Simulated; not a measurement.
C5H7NSSi: results and run times by method

C5H7NSSi (SMILES C=N[SiH2]c1cccs1) has 15 atoms, and is taken here as neutral and with spin multiplicity 1. A run at the CCSD(T)/def2-SVP level (155 basis functions) needed 39 s, on 4 threads of an Arm Neoverse V1. Every run below took under a minute.

Neighbour distances include: C–S 1.71 to 1.73 Å, Si–N 1.76 Å, Si–C 1.87 Å, C–N 1.26 Å. Single points, run with an electronic-structure code. Each one ran with 4 threads of an Arm Neoverse V1.

Method   Basis                       Energy (hartree)  Correlation energy (hartree)  Wall time  Notes
MP2      def2-TZVPP (368 functions)  −935.71712        −1.28748                      13 s       16 frozen orbitals
CCSD(T)  def2-SVP (155 functions)    −935.05363        −1.14902                      39 s       16 frozen orbitals

No cost ratio is given, since the runs differ in settings.

Another geometry was used too. Neighbour distances include: C–S 1.72 to 1.74 Å, Si–N 1.73 Å, Si–C 1.88 Å, C–N 1.25 Å. Single point, computed with an electronic-structure code. Settings: def2-SVP (155 functions); no search from other starts. r²SCAN-D4 took 2.6 s on 4 threads of an Arm Neoverse V1. Result: energy −936.56437 hartree.

The CCSD(T)/def2-SVP run was launched with:
    dft run input.yaml --threads 4 --pin off --max-ram 7830MiB --events-out events.jsonl --progress --plain --runs-dir runs

Times are wall-clock times, each measured once on a shared host, where other jobs can slow it. The times of the program are those of a development build of December 2026. Unless noted, its times include a search for a lower state from other starts. Results belong to these settings; their convergence is not shown here.
